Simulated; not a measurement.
# Timings for C7H4Cl2O: LC-ωPBE and B3LYP

C7H4Cl2O (SMILES O=C(Cl)c1ccc(Cl)cc1) has 14 atoms, and is taken here as neutral and with spin multiplicity 3, which need not be its ground state. A run at the B3LYP/def2-TZVPP level (388 basis functions) needed 7.0 s, on one NVIDIA H100 GPU and 2 threads of an AMD EPYC 7R13 (Zen 3).

Neighbour distances: C–Cl 1.59 to 1.95 Å, C–O 0.85 Å, C–C 1.33 to 1.75 Å, C–H 0.87 to 1.15 Å. The geometry need not be a minimum. Single point with forces, computed with an electronic-structure code. Settings: def2-TZVPP (388 functions); unrestricted. B3LYP took 7.0 s on one NVIDIA H100 GPU and 2 threads of an AMD EPYC 7R13 (Zen 3). Result: energy −1264.25044 hartree, dipole 2.75 D.

Another geometry was used too. Neighbour distances: C–Cl 1.70 to 1.80 Å, C–O 1.08 Å, C–C 1.33 to 1.54 Å, C–H 1.04 to 1.16 Å. The geometry need not be a minimum. Single point, run with an electronic-structure code. Settings: def2-SVP (168 functions); restricted open-shell. LC-ωPBE took 8.0 s on 2 threads of an AMD EPYC 7R13 (Zen 3). Result: energy −1263.52051 hartree.

The B3LYP/def2-TZVPP run was launched with `dft run in.yaml --threads 2 --pin off --events-out ev --progress --plain --max-ram 22528MiB --backend cuda --devices 0, --max-vram 18GiB`.

Each time is the wall time of a single run on a host shared with other jobs, which makes it rough. Other jobs may have used the GPU too. The program was a development build of December 2026, and later builds may differ in speed. Unless noted, its times include a search for a lower state from other starts. Results belong to these settings; their convergence is not shown here.
